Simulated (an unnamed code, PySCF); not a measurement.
# Timings for AlHO2: PBE, CCSD(T) and more

AlHO2 has 4 atoms, and is taken here as neutral and with spin multiplicity 3, which need not be its ground state. A run at the CCSD(T)/def2-QZVPP level (214 basis functions) took 39 s in the unnamed code, on 4 threads of an Arm Neoverse V2.

Neighbour distances: Al–O 1.60 to 1.63 Å, O–H 0.95 Å. Single points, run with the unnamed code. Settings: unrestricted.

| Method | Basis | Energy (hartree) | Correlation energy (hartree) | Wall time | Hardware | Notes |
| --- | --- | --- | --- | --- | --- | --- |
| PBE | cc-pVDZ (51 functions) | −393.09089 | – | 4.3 s | 1 thread, AMD EPYC 7R13 (Zen 3) |  |
| r²SCAN | cc-pVDZ (51 functions) | −393.29108 | – | 4.7 s | 1 thread, AMD EPYC 7R13 (Zen 3) |  |
| HF | cc-pVDZ (51 functions) | −392.17336 | – | 0.70 s | 1 thread, AMD EPYC 7R13 (Zen 3) |  |
| B3LYP | cc-pVDZ (51 functions) | −393.40689 | – | 1.4 s | 1 thread, AMD EPYC 7R13 (Zen 3) |  |
| PBE0 | cc-pVDZ (51 functions) | −393.11323 | – | 1.4 s | 1 thread, AMD EPYC 7R13 (Zen 3) |  |
| ωB97M-V | cc-pVDZ (51 functions) | −393.33299 | – | 6.0 s | 1 thread, AMD EPYC 7R13 (Zen 3) |  |
| B2PLYP | cc-pVDZ (51 functions) | −393.14289 | – | 1.7 s | 1 thread, AMD EPYC 7R13 (Zen 3) | 7 frozen orbitals |
| RPA@PBE | cc-pVDZ (51 functions) | −392.74531 | −0.61354 | 6.0 s | 1 thread, AMD EPYC 7R13 (Zen 3) | 7 frozen orbitals |
| CCSD(T) | cc-pVDZ (51 functions) | −392.57576 | −0.40240 | 5.5 s | 1 thread, AMD EPYC 7R13 (Zen 3) | 7 frozen orbitals |
| CCSD(T) | def2-QZVPP (214 functions) | −392.84254 | −0.55902 | 39 s | 4 threads, Arm Neoverse V2 | 7 frozen orbitals |
| CCSDT(Q) | cc-pVDZ (51 functions) | −392.57779 | −0.40442 | 12 s | 1 × NVIDIA H100 + 2 threads, AMD EPYC 7R13 (Zen 3) | 7 frozen orbitals |

No ratio to PBE/cc-pVDZ is drawn for the higher levels, because of different hardware or settings or searches for a lower state. CCSDT(Q)/cc-pVDZ lies 2.03 millihartree below CCSD(T)/cc-pVDZ.

Another geometry was used too. Neighbour distances: Al–O 1.57 to 1.63 Å, O–H 0.95 Å. Single points, computed with PySCF 2.14.0. Settings: STO-3G (20 functions); unrestricted. Each run used 1 thread of an Arm Neoverse N1.

| Method | Energy (hartree) | Correlation energy (hartree) | Dipole (D) | Notes |
| --- | --- | --- | --- | --- |
| PBE | −387.95613 | – | 1.63 |  |
| r²SCAN | −388.18390 | – | 1.33 |  |
| PBE0 | −388.00620 | – | 1.08 |  |
| B2PLYP | −387.93266 | – | – | 7 frozen orbitals |
| MP2 | −387.18567 | −0.06973 | – | 7 frozen orbitals |
| CISD | −387.20169 | −0.08575 | – | 7 frozen orbitals |
| CCSD(T) | −387.21219 | −0.09624 | – | 7 frozen orbitals |
| CCSDT | −387.21308 | −0.09713 | – | 7 frozen orbitals |

CCSDT lies 0.89 millihartree below CCSD(T).

The geometry is the same as just above. Single points, run with the unnamed code. Settings: STO-3G (20 functions); unrestricted. Each run used 1 thread of an Intel Xeon 6975P-C (Granite Rapids).

| Method | Energy (hartree) | Wall time | Notes |
| --- | --- | --- | --- |
| PBE | −387.95613 | 24 s |  |
| full CI | −387.21322 | 17 s | 7 frozen orbitals |

No cost ratio is given, because of searches for a lower state.

The CCSD(T)/def2-QZVPP run was launched with `dft run in.yaml --threads 4 --pin off --events-out ev --progress --plain --max-ram 9574MiB`.

Each time is the wall time of a single run on a host shared with other jobs, which makes it rough. Other jobs may have used the GPU too. The unnamed code was a development build of December 2026, and later builds may differ in speed. Unless noted, its times include a search for a lower state from other starts. Results belong to these settings; their convergence is not shown here.
